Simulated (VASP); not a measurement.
# The cost of calculations on SmCu

The system is a crystal of composition SmCu. A run at the r²SCAN level (2 atoms, 7×7×7 k mesh) needed 8.8 min in VASP, with 1 MPI rank on an AMD EPYC (Zen 3). Every run below took under ten minutes.

Cell: 2 atoms, space group Pm-3m, edges of 3.522 Å, angles of 90°, 21.84 Å³ per atom. Single points with populations, computed with VASP 6.6.1. Settings: spin-polarised.

| Method | Basis | k mesh | Gap (eV) | Pressure (GPa) | Net moment (μB) | Wall time | Hardware |
| --- | --- | --- | --- | --- | --- | --- | --- |
| PBE | PAW (Cu, Sm), 600 eV | 12×12×12 | none | 3.5 | 6.10 | 4.6 min | 1 MPI rank, Intel Xeon Platinum 8375C (Ice Lake) |
| r²SCAN | PAW (Cu, Sm), 800 eV | 7×7×7 | none | 2.0 | 5.93 | 8.8 min | 1 MPI rank, AMD EPYC (Zen 3) |

No cost ratio is given, since the runs differ in hardware and settings. The time of r²SCAN includes a first step with PBE, which took 3.0 min.

Each step of the r²SCAN run was launched with `mpirun -np 1 vasp_std > vasp.out`.

Times are wall-clock times, each measured once on a host shared with other jobs, which makes it rough. Some runs may not have reached the lowest state. The results hold for the settings shown, and need not be converged.
